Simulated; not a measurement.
# AlBNH7O2 at 2 levels of theory: results, times and hardware

AlBNH7O2 has 12 atoms, and is taken here as neutral and with spin multiplicity 1. A geometry optimisation at the r²SCAN-D4/def2-SVP level (109 basis functions) needed 63 s, on 4 threads of an Arm Neoverse V1. Every run below took under five minutes.

Neighbour distances at the start include: Al–O 1.75 Å, Al–N 2.17 Å, B–O 1.38 Å, B–N 1.47 Å. Geometry optimisation, computed with an electronic-structure code. Settings: def2-SVP (109 functions). r²SCAN-D4 took 63 s on 4 threads of an Arm Neoverse V1. Result: energy −476.45254 hartree, dipole 0.70 D.

Neighbour distances at the start include: Al–O 1.75 Å, Al–N 2.16 Å, B–O 1.35 Å, B–N 1.47 Å. Geometry optimisation, computed with an electronic-structure code. Settings: 6-31G* (93 functions). HF took 39 s on 1 thread of an Arm Neoverse V1. Result: energy −474.98354 hartree, dipole 4.29 D.

The r²SCAN-D4/def2-SVP run was launched with `dft run input.yaml --threads 4 --pin off --max-ram 5120MiB --backend cpu --events-out ev --progress --plain --runs-dir out`.

Each time is the wall time of a single run on a shared host, where other jobs can slow it. The program was a development build of December 2026, and later builds may differ in speed. Unless noted, its times include a search for a lower state from other starts. The results hold for the settings shown, and need not be converged.
